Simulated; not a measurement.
# How long does PBE0 take for Cu4Br4?

Cu4Br4 has 8 atoms, and is taken here as neutral and with spin multiplicity 1. A run at the PBE0-D4/def2-TZVP level (372 basis functions) finished in 50 s, on 4 threads of an Arm Neoverse V1. Every run below took under a minute.

Neighbour distances: Cu–Br 2.29 to 2.44 Å, Cu–Cu 2.51 to 2.71 Å. Single points, run with an electronic-structure code. Settings: def2-TZVP (372 functions); no search from other starts. Each one ran with 4 threads of an Arm Neoverse V1.

| Method | Energy (hartree) | HOMO–LUMO gap (eV) | Wall time | Notes |
| --- | --- | --- | --- | --- |
| PBE-D4 | −16856.64010 | 2.38 | 16 s | started from an earlier run |
| r²SCAN-D4 | −16859.04391 | 2.67 | 34 s | started from an earlier run |
| PBE0-D4 | −16856.97350 | 4.69 | 50 s |  |

No ratio to PBE-D4 is drawn for r²SCAN-D4 or PBE0-D4, because of different settings or a start from an earlier run.

The PBE0-D4 run was launched with `dft run in.yaml --threads 4 --pin off --events-out ev --progress --plain --max-ram 6963MiB`.

Times are wall-clock times, each measured once on a shared host, where other jobs can slow it. The program was a development build of December 2026, and later builds may differ in speed. Results belong to these settings; their convergence is not shown here.
